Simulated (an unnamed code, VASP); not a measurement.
# Na2HfO3 at 2 levels of theory: results, times and hardware

The system is a crystal of composition Na2HfO3. A relaxation of cell and atoms at the r²SCAN+rVV10 level (6 atoms, 12×12×4 k mesh) needed 75 s in the unnamed code, on 2 threads of an Intel Xeon 6975P-C (Granite Rapids).

Starting cell: 6 atoms, space group P-3m1, edges of 3.328, 3.328 and 8.677 Å, angles of 90°, 90° and 120°, 13.87 Å³ per atom. Relaxation of cell and atoms, run with the unnamed code. Further output: fields on a grid. Settings: plane waves to 500 eV with PAW; a 12×12×4 k mesh; no spin polarisation. r²SCAN+rVV10 took 75 s on 2 threads of an Intel Xeon 6975P-C (Granite Rapids). Result: relaxed volume 13.00 Å³/atom, no gap.

The cell is the same as at the start above. Single point with forces, stress and fields on a grid, run with VASP 6.6.1. Settings: plane waves to 520 eV with PAW (Hf_pv, Na_pv, O); a 9×9×4 k mesh; no spin polarisation; PBEsol. Result: no gap, pressure −0.9 GPa, largest force 0.157 eV/Å.

The r²SCAN+rVV10 run was launched with `dft run input.yaml --threads 2 --pin off --max-ram 2211MiB --backend cpu --events-out ev --progress --plain --runs-dir out`.

Each time is the wall time of a single run on a host shared with other jobs, which makes it rough. The unnamed code was a development build of December 2026, and later builds may differ in speed. The results hold for the settings shown, and need not be converged.
